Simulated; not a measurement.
Timings for GaSi2H7O2: r²SCAN, CCSD(T) and more

GaSi2H7O2 has 12 atoms, and is taken here as neutral and with spin multiplicity 1. A run at the CCSD(T)/def2-SVP level (131 basis functions) finished in 30 s, on 2 threads of an Arm Neoverse V2. Every run below took under a minute.

Neighbour distances include: Ga–Si 2.74 Å, Ga–O 1.87 to 2.26 Å, Si–O 1.62 to 1.73 Å, Ga–H 1.56 Å. Single points, computed with an electronic-structure code. Each run used 2 threads of an Arm Neoverse V2.

Method   Basis                       Energy (hartree)  Correlation energy (hartree)  Wall time  Notes
MP2      def2-TZVPP (292 functions)  −2656.12506       −0.95480                      13 s       21 frozen orbitals
CCSD(T)  def2-SVP (131 functions)    −2655.35836       −0.84444                      30 s       21 frozen orbitals

No ratio is drawn from the two times, since the runs differ in settings.

Another geometry was used too. Neighbour distances include: Ga–Si 2.68 Å, Ga–O 1.88 to 2.17 Å, Si–O 1.59 to 1.72 Å, Ga–H 1.54 Å. Single point, run with an electronic-structure code. Settings: def2-SVP (131 functions); no search from other starts. r²SCAN-D4 took 3.9 s on 2 threads of an Arm Neoverse V2. Result: energy −2657.93797 hartree, HOMO–LUMO gap 5.54 eV.

The CCSD(T)/def2-SVP run was launched with:
    dft run input.yaml --threads 2 --pin off --max-ram 6090MiB --events-out events.jsonl --progress --plain --runs-dir runs

Times are wall-clock times, each measured once on a shared host, where other jobs can slow it. The times of the program are those of a development build of December 2026. Unless noted, its times include a search for a lower state from other starts. Results belong to these settings; their convergence is not shown here.
